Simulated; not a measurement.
# Timings for AlPH6O3: r²SCAN and PBE0

AlPH6O3 (SMILES [OH][Al-]([OH])([OH])[PH3+]) has 11 atoms, and is taken here as neutral and with spin multiplicity 3, which need not be its ground state. A run at the PBE0/def2-TZVPD level (260 basis functions) took 79 s, on 2 threads of an Intel Xeon 6975P-C (Granite Rapids). Every run below took under five minutes.

Neighbour distances: Al–P 2.54 Å, Al–O 1.72 Å, P–H 1.42 Å, O–H 0.96 Å. Single point, run with an electronic-structure code. Settings: def2-TZVPD (260 functions); unrestricted. PBE0 took 79 s on 2 threads of an Intel Xeon 6975P-C (Granite Rapids). Result: energy −812.65118 hartree.

Another geometry was used too. Neighbour distances: Al–P 2.43 Å, Al–O 1.66 to 1.67 Å, P–H 1.38 Å, O–H 0.94 Å. Single point, computed with an electronic-structure code. Settings: def2-SVP (108 functions); unrestricted; no search from other starts. r²SCAN-D4 took 3.0 s on 2 threads of an Intel Xeon 6975P-C (Granite Rapids). Result: energy −812.44436 hartree.

The PBE0/def2-TZVPD run was launched with `dft run input.yaml --threads 2 --pin off --max-ram 5220MiB --events-out events.jsonl --progress --plain --runs-dir runs`.

Times are wall-clock times, each measured once on a shared host, where other jobs can slow it. The program was a development build of December 2026, and later builds may differ in speed. Unless noted, its times include a search for a lower state from other starts. Results belong to these settings; their convergence is not shown here.
